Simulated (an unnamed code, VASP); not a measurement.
# NbAgN2: results and run times by method

The system is a crystal of composition NbAgN2. A relaxation of cell and atoms at the r²SCAN+rVV10 level (8 atoms, 6×6×6 k mesh) finished in 60 s in the unnamed code, on 4 threads of an Arm Neoverse V1.

Starting cell: 8 atoms, space group I-42d, edges of 5.839 Å, angles of 129.8°, 129.8° and 73.7°, 14.32 Å³ per atom. Relaxation of cell and atoms, run with the unnamed code. Further output: fields on a grid. Settings: plane waves to 500 eV with PAW; a 6×6×6 k mesh; no spin polarisation. r²SCAN+rVV10 took 60 s on 4 threads of an Arm Neoverse V1. Result: relaxed volume 14.63 Å³/atom, gap 1.15 eV.

Another cell: 8 atoms, space group I-42d, edges of 5.839 Å, angles of 129.8°, 129.8° and 73.7°, 14.33 Å³ per atom. Single point with forces and stress, computed with VASP 6.6.1. Settings: plane waves to 600 eV with PAW (Ag, N, Nb_sv); a 6×6×6 k mesh; no spin polarisation; PBEsol. Result: gap 0.72 eV, pressure −0.3 GPa, largest force 0.016 eV/Å.

The r²SCAN+rVV10 run was launched with `dft run input.yaml --threads 4 --pin off --max-ram 4608MiB --backend cpu --events-out ev --progress --plain --runs-dir out`.

Each time is the wall time of a single run on a shared host, where other jobs can slow it. The unnamed code was a development build of December 2026, and later builds may differ in speed. Gaps are read on the k mesh, which can miss the band edges. Results belong to these settings; their convergence is not shown here.
